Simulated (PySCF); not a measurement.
# The cost of calculations on CH3K

The system is CH3K in a periodic box. A run at the G₀W₀@PBE0 level (5 atoms, 1×1×1 k mesh) needed 15 s in PySCF, on 2 threads of an Intel Xeon at 2.7 GHz, building on an earlier run.

Cell: 5 atoms, edges of 13.000, 11.000 and 12.000 Å, angles of 90°. Single points, computed with PySCF 2.14.0. Settings: Gaussian basis def2-svp (all-electron); a 1×1×1 k mesh; no spin polarisation; integrals read from an earlier run. Each one ran with 2 threads of an Intel Xeon at 2.7 GHz.
- RPA@PBE (6 frozen bands; time includes a second solve with a finite-size correction): 23 s; correlation energy −1.954 eV/atom
- G₀W₀@PBE0 (6 frozen bands): 15 s; gap 4.36 eV

No ratio is drawn from the two times, because of a start from an earlier run. The 4.36 eV of G₀W₀@PBE0 is a quasiparticle gap; its starting point has 2.63 eV.

The G₀W₀@PBE0 run was launched with `OMP_NUM_THREADS=2 python -u run.py > log`.

Each time is the wall time of a single run on a host shared with other jobs, which makes it rough. Gaps lie between the cell's highest filled and lowest empty level on the k mesh. Results belong to these settings; their convergence is not shown here.
